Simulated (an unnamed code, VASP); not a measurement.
# How long does HSE06 take for Ge16H6?

The system is a slab of composition Ge16H6. A run at the HSE06 level (22 atoms, 4×2×1 k mesh) finished in 2.7 min in the unnamed code, on 16 threads of an Arm Neoverse V1.

Cell: 22 atoms, edges of 4.012, 8.023 and 27.109 Å, angles of 90°. Single points with fields on a grid, run with the unnamed code. Settings: a 4×2×1 k mesh; no spin polarisation.

| Method | Basis | Gap (eV) | Wall time | Hardware |
| --- | --- | --- | --- | --- |
| r²SCAN | PAW, 500 eV | 1.14 | 30 s | 16 threads, Intel Xeon Platinum 8259CL (Cascade Lake) |
| HSE06 | PAW, 420 eV | 1.52 | 2.7 min | 16 threads, Arm Neoverse V1 |

No cost ratio is given, since the runs differ in hardware and settings.

Another structure of this composition: 22 atoms, edges of 4.074, 8.148 and 27.263 Å, angles of 90°. Single point with forces and stress, run with VASP 6.6.1. Settings: plane waves to 410 eV with PAW (Ge_d, H); an 8×4×1 k mesh; no spin polarisation. PBE result: gap 0.75 eV, largest force 0.487 eV/Å.

The HSE06 run was launched with `dft run input.yaml --threads 16 --pin off --max-ram 32768MiB --backend cpu --events-out ev --progress --plain --runs-dir out`.

Each time is the wall time of a single run on a shared host, where other jobs can slow it. The unnamed code was a development build of December 2026, and later builds may differ in speed. Gaps lie between the cell's highest filled and lowest empty level on the k mesh. Results belong to these settings; their convergence is not shown here.
